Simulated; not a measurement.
# BSi8O16: results and run times by method

The system is a supercell of composition BSi8O16 with a charge of +1 per cell. A run at the HSE06 level (25 atoms, 1×1×1 shifted k mesh) finished in 12 s, on 8 threads of an Arm Neoverse V1, building on an earlier run.

Cell: 25 atoms, edges of 8.726, 8.726 and 7.186 Å, angles of 65.7°, 65.7° and 48.6°, 14.65 Å³ per atom. Single points with forces, computed with an electronic-structure code. Settings: a 1×1×1 shifted k mesh; no spin polarisation. Each one ran with 8 threads of an Arm Neoverse V1.
- LDA (plane waves to 420 eV with PAW (an earlier set)): 1.6 s; gap 2.83 eV, largest force 0.619 eV/Å
- PBE (plane waves to 550 eV with PAW (an earlier set)): 2.2 s; gap 3.01 eV, largest force 0.028 eV/Å
- r²SCAN (plane waves to 500 eV with PAW (an earlier set)): 3.0 s; gap 3.46 eV, largest force 0.378 eV/Å
- HSE06 (plane waves to 420 eV with PAW (an earlier set); started from an earlier run; also populations and analysis of states): 12 s; gap 4.37 eV, largest force 0.468 eV/Å

No ratio to PBE is drawn for r²SCAN or HSE06, since the runs differ in settings. From LDA to HSE06 the gap goes from 2.83 to 4.37 eV.

The HSE06 run was launched with `dft run input.yaml --threads 8 --pin off --max-ram 18841MiB --backend cpu --events-out ev --progress --plain --runs-dir out`.

Times are wall-clock times, each measured once on a shared host, where other jobs can slow it. The times of the program are those of a development build of December 2026. Gaps lie between the cell's highest filled and lowest empty level on the k mesh. The 1×1×1 mesh is coarse, and a denser one would cost more. The results hold for the settings shown, and need not be converged.
